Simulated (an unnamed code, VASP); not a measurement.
# Timings for Mg3ZnS4: PBE and r²SCAN

The system is a crystal of composition Mg3ZnS4. A run at the r²SCAN level (8 atoms, 4×4×4 k mesh) took 28 s in the unnamed code, on 1 thread of an Intel Xeon 6975P-C (Granite Rapids), building on an earlier run.

Cell: 8 atoms, space group P-43m, edges of 5.635 Å, angles of 90°, 22.37 Å³ per atom. Single points, computed with the unnamed code. Settings: a 4×4×4 k mesh; no spin polarisation. Each run used 1 thread of an Intel Xeon 6975P-C (Granite Rapids).

| Method | Basis | Gap (eV) | Pressure (GPa) | Wall time | Notes |
| --- | --- | --- | --- | --- | --- |
| PBE | PAW, 420 eV | 2.88 | 0.0 | 3.6 s | also forces and stress |
| r²SCAN | PAW, 500 eV | 3.48 | – | 28 s | started from an earlier run; also bands on a path |

No ratio is drawn from the two times, since the runs differ in settings.

Starting cell: 8 atoms, space group P-43m, edges of 5.839 Å, angles of 90°, 24.88 Å³ per atom. Relaxation of cell and atoms, computed with VASP 6.6.1. Settings: plane waves to 660 eV with PAW (Mg, S, Zn); a 4×4×4 k mesh; no spin polarisation. r²SCAN+rVV10 result: relaxed volume 24.45 Å³/atom, gap 3.83 eV.

r²SCAN+rVV10 includes a first relaxation with PBE.

The r²SCAN run was launched with `dft run input.yaml --threads 1 --pin off --max-ram 2560MiB --backend cpu --events-out ev --progress --plain --runs-dir out`.

Each time is the wall time of a single run on a host shared with other jobs, which makes it rough. The unnamed code was a development build of December 2026, and later builds may differ in speed. Gaps are read on the k mesh, which can miss the band edges. Results belong to these settings; their convergence is not shown here.
